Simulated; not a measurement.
# CH4BrNOSi: results and run times by method

CH4BrNOSi (SMILES N[SiH](Br)C=O) has 9 atoms, and is taken here as neutral and with spin multiplicity 1. A run at the CCSD(T)/def2-TZVPP level (239 basis functions) took 3.8 min, on 4 threads of an Arm Neoverse V1. Every run below took under five minutes.

Neighbour distances include: Si–Br 2.24 Å, Si–N 1.69 Å, Si–C 1.92 Å, C–O 1.21 Å. Single points, run with an electronic-structure code. Each one ran with 4 threads of an Arm Neoverse V1.

| Method | Basis | Energy (hartree) | Correlation energy (hartree) | HOMO–LUMO gap (eV) | Dipole (D) | Wall time | Notes |
| --- | --- | --- | --- | --- | --- | --- | --- |
| PBE-D4 | def2-TZVPP (239 functions) | −3033.55909 | – | 2.82 | 1.64 | 2.6 s | also forces |
| r²SCAN-D4 | def2-TZVPP (239 functions) | −3034.15340 | – | 3.28 | 1.71 | 5.5 s | also forces |
| PBE0-D4 | def2-TZVPP (239 functions) | −3033.67784 | – | 5.40 | – | 3.6 s |  |
| ωB97M-V | def2-TZVPP (239 functions) | −3034.06272 | – | 9.95 | 1.75 | 14 s | also forces |
| ωB97X-V | def2-TZVPP (239 functions) | −3033.94586 | – | 10.15 | – | 9.0 s |  |
| B2PLYP | def2-TZVPP (239 functions) | −3033.65534 | – | – | – | 7.0 s | 17 frozen orbitals |
| MP2 | def2-QZVPP (450 functions) | −3032.43752 | −1.36087 | – | – | 26 s | 17 frozen orbitals |
| CCSD(T) | def2-TZVPP (239 functions) | −3032.06683 | −1.05663 | – | – | 3.8 min | 17 frozen orbitals |

With matching settings and hardware, r²SCAN-D4/def2-TZVPP took about 2.1 times as long as PBE-D4/def2-TZVPP, and ωB97M-V/def2-TZVPP about 5.2 times. No ratio to PBE-D4/def2-TZVPP is drawn for the other higher levels, since the runs differ in settings.

The CCSD(T)/def2-TZVPP run was launched with `dft run in.yaml --threads 4 --pin off --events-out ev --progress --plain --max-ram 10444MiB`.

Times are wall-clock times, each measured once on a host shared with other jobs, which makes it rough. The program was a development build of December 2026, and later builds may differ in speed. Unless noted, its times include a search for a lower state from other starts. Results belong to these settings; their convergence is not shown here.
